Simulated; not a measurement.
# The cost of calculations on BGeH5O2

BGeH5O2 (SMILES OB[O][GeH3]) has 9 atoms, and is taken here as neutral and with spin multiplicity 1. A run at the CCSD(T)/def2-SVP level (99 basis functions) took 8.4 s, on 2 threads of an Intel Xeon Platinum 8488C (Sapphire Rapids).

Neighbour distances include: Ge–O 1.79 Å, B–O 1.36 Å, Ge–H 1.53 to 1.55 Å, O–H 0.96 Å. Single points, computed with an electronic-structure code. Hardware for each run: 2 threads of an Intel Xeon Platinum 8488C (Sapphire Rapids).
- PBE0 (def2-TZVPD, 216 functions; also forces): 8.7 s; energy −2255.02834 hartree, HOMO–LUMO gap 8.55 eV, dipole 3.04 D
- MP2 (def2-TZVPP, 211 functions; 12 frozen orbitals): 5.1 s; energy −2253.72152 hartree, correlation energy −0.83635 hartree
- CCSD(T) (def2-SVP, 99 functions; 12 frozen orbitals): 8.4 s; energy −2253.13426 hartree, correlation energy −0.73165 hartree

No ratio to PBE0/def2-TZVPD is drawn for MP2/def2-TZVPP or CCSD(T)/def2-SVP, since the runs differ in settings.

Another geometry was used too. Neighbour distances include: Ge–O 1.73 Å, B–O 1.34 to 1.35 Å, Ge–H 1.50 to 1.51 Å, O–H 0.96 Å. Single point, computed with an electronic-structure code. Settings: def2-SVP (99 functions); no search from other starts. r²SCAN-D4 took 1.3 s on 2 threads of an Intel Xeon Platinum 8488C (Sapphire Rapids). Result: energy −2254.91128 hartree, HOMO–LUMO gap 7.31 eV.

The CCSD(T)/def2-SVP run was launched with `dft run input.yaml --threads 2 --pin off --max-ram 4350MiB --events-out events.jsonl --progress --plain --runs-dir runs`.

Times are wall-clock times, each measured once on a shared host, where other jobs can slow it. The times of the program are those of a development build of December 2026. Unless noted, its times include a search for a lower state from other starts. Results belong to these settings; their convergence is not shown here.
